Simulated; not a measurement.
# Timings for C2H8FNSi3: r²SCAN, CCSD(T) and more

C2H8FNSi3 (SMILES N#C[SiH](F)C([SiH3])[SiH3]) has 15 atoms, and is taken here as neutral and with spin multiplicity 1. A run at the CCSD(T)/def2-SVP level (150 basis functions) finished in 21 s, on 4 threads of an Arm Neoverse V2. Every run below took under a minute.

Neighbour distances include: Si–F 1.63 Å, Si–C 1.85 to 1.91 Å, C–N 1.16 Å, Si–H 1.48 to 1.49 Å. Single points, run with an electronic-structure code. Hardware for each run: 4 threads of an Arm Neoverse V2.
- MP2 (def2-TZVPP, 362 functions; 19 frozen orbitals): 8.7 s; energy −1102.42584 hartree, correlation energy −1.13117 hartree
- CCSD(T) (def2-SVP, 150 functions; 19 frozen orbitals): 21 s; energy −1101.69870 hartree, correlation energy −0.99958 hartree

No ratio is drawn from the two times, since the runs differ in settings.

Another geometry was used too. Neighbour distances include: Si–F 1.62 Å, Si–C 1.87 to 1.92 Å, C–N 1.14 Å, Si–H 1.46 to 1.47 Å. Single point, computed with an electronic-structure code. Settings: def2-SVP (150 functions); no search from other starts. r²SCAN-D4 took 1.9 s on 4 threads of an Arm Neoverse V2. Result: energy −1103.49990 hartree.

The CCSD(T)/def2-SVP run was launched with `dft run input.yaml --threads 4 --pin off --max-ram 7830MiB --events-out events.jsonl --progress --plain --runs-dir runs`.

Each time is the wall time of a single run on a host shared with other jobs, which makes it rough. The times of the program are those of a development build of December 2026. Unless noted, its times include a search for a lower state from other starts. The results hold for the settings shown, and need not be converged.
